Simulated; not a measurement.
# What HF and r²SCAN cost for C4H4BrN3

C4H4BrN3 (SMILES BrC=Cn1cncn1) has 12 atoms, and is taken here as neutral and with spin multiplicity 1. A run at the r²SCAN-D4/def2-SVP level (150 basis functions) finished in 2.3 s, on 4 threads of an Arm Neoverse V1. Every run below took under ten seconds.

Neighbour distances include: C–Br 1.89 Å, N–N 1.35 Å, C–N 1.30 to 1.38 Å, C–C 1.33 Å. Single points, run with an electronic-structure code. Hardware for each run: 4 threads of an Arm Neoverse V1.

| Method | Basis | Energy (hartree) | Wall time | Notes |
| --- | --- | --- | --- | --- |
| r²SCAN-D4 | def2-SVP (150 functions) | −2892.46936 | 2.3 s | no search from other starts |
| HF | STO-3G (57 functions) | −2857.76559 | 0.28 s |  |

No cost ratio is given, since the runs differ in settings.

The r²SCAN-D4/def2-SVP run was launched with `dft run input.yaml --threads 4 --pin off --max-ram 7830MiB --events-out events.jsonl --progress --plain --runs-dir runs`.

Each time is the wall time of a single run on a host shared with other jobs, which makes it rough. The program was a development build of December 2026, and later builds may differ in speed. Unless noted, its times include a search for a lower state from other starts. Results belong to these settings; their convergence is not shown here.
